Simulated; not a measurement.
# The cost of calculations on NbOCl3

NbOCl3 has 5 atoms, and is taken here with a charge of −1 and with spin multiplicity 2. A run at the PBE0-D4/def2-TZVPD level (218 basis functions) took 18 s, on 4 threads of an Arm Neoverse V2, building on an earlier run.

Neighbour distances: Nb–Cl 2.29 Å, Nb–O 1.70 Å. Single points, computed with an electronic-structure code. Settings: def2-TZVPD (218 functions); unrestricted; no search from other starts; core potential; started from an earlier run. Hardware for each run: 4 threads of an Arm Neoverse V2.

| Method | Energy (hartree) | Wall time |
| --- | --- | --- |
| PBE-D4 | −1512.61818 | 11 s |
| r²SCAN-D4 | −1513.13519 | 33 s |
| PBE0-D4 | −1512.68153 | 18 s |

No ratio to PBE-D4 is drawn for r²SCAN-D4 or PBE0-D4, because of a start from an earlier run. The highest filled level lies above zero in at least one run, where the extra charge is then held only by the finite basis.

The PBE0-D4 run was launched with `dft run in.yaml --threads 4 --pin off --events-out ev --progress --plain --max-ram 3916MiB`.

Each time is the wall time of a single run on a shared host, where other jobs can slow it. The times of the program are those of a development build of December 2026. Results belong to these settings; their convergence is not shown here.
